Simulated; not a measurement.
# How long does r²SCAN take for NaSnSb?

The system is a crystal of composition NaSnSb. A relaxation of cell and atoms at the r²SCAN level (6 atoms, 12×12×4 k mesh) needed 4.2 min, on 1 thread of an Intel Xeon Platinum 8375C (Ice Lake). Every run below took under ten minutes.

Starting cell: 6 atoms, space group P6_3mc, edges of 4.326, 4.326 and 11.770 Å, angles of 90°, 90° and 120°, 31.80 Å³ per atom. Relaxations of cell and atoms, run with an electronic-structure code. Settings: a 12×12×4 k mesh; no spin polarisation.
- PBE (plane waves to 420 eV with PAW): 5.8 min on 1 thread of an Arm Neoverse N1; relaxed volume 32.67 Å³/atom, no gap
- r²SCAN (plane waves to 500 eV with PAW): 4.2 min on 1 thread of an Intel Xeon Platinum 8375C (Ice Lake); relaxed volume 31.80 Å³/atom, gap 0.17 eV

No cost ratio is given, since the runs differ in hardware and settings.

The r²SCAN run was launched with `dft run input.yaml --threads 1 --pin off --max-ram 2560MiB --backend cpu --events-out ev --progress --plain --runs-dir out`.

Times are wall-clock times, each measured once on a host shared with other jobs, which makes it rough. The program was a development build of December 2026, and later builds may differ in speed. Gaps are read on the k mesh, which can miss the band edges. The results hold for the settings shown, and need not be converged.
